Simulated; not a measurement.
What PBE and CCSD(T) cost for Pt2Au3

Pt2Au3 has 5 atoms, and is taken here with a charge of +1 and with spin multiplicity 1. A run at the CCSD(T)/def2-SVP level (160 basis functions) needed 12 min, on 4 threads of an Intel Xeon at 2.5 GHz, building on an earlier run.

Neighbour distances: Au–Au 2.76 to 2.89 Å, Pt–Au 2.60 to 2.86 Å, Pt–Pt 2.56 Å. Single points, computed with an electronic-structure code. Settings: no search from other starts; core potential; started from an earlier run. Hardware for each run: 4 threads of an Intel Xeon at 2.5 GHz.

Method     Basis                      Energy (hartree)  Correlation energy (hartree)  HOMO–LUMO gap (eV)  Wall time  Notes
LDA        def2-TZVP (200 functions)  −644.81560        –                             0.17                6.5 s
PBE-D4     def2-TZVP (200 functions)  −645.95193        –                             0.23                11 s       also forces
r²SCAN-D4  def2-TZVP (200 functions)  −645.99351        –                             0.41                18 s
B3LYP-D4   def2-TZVP (200 functions)  −645.94808        –                             1.60                18 s
BHLYP-D4   def2-TZVP (200 functions)  −644.99769        –                             3.63                23 s
PBE0-D4    def2-TZVP (200 functions)  −645.67845        –                             1.98                19 s
MP2        def2-TZVP (200 functions)  −643.20791        −2.20365                      –                   22 s       no frozen orbitals
CCSD(T)    def2-SVP (160 functions)   −642.71008        −1.74386                      –                   12 min     no frozen orbitals

No ratio to PBE-D4/def2-TZVP is drawn for the higher levels, since the runs differ in settings.

The CCSD(T)/def2-SVP run was launched with:
    dft run in.yaml --threads 4 --pin off --events-out ev --progress --plain --max-ram 4787MiB

Times are wall-clock times, each measured once on a host shared with other jobs, which makes it rough. The times of the program are those of a development build of December 2026. Results belong to these settings; their convergence is not shown here.
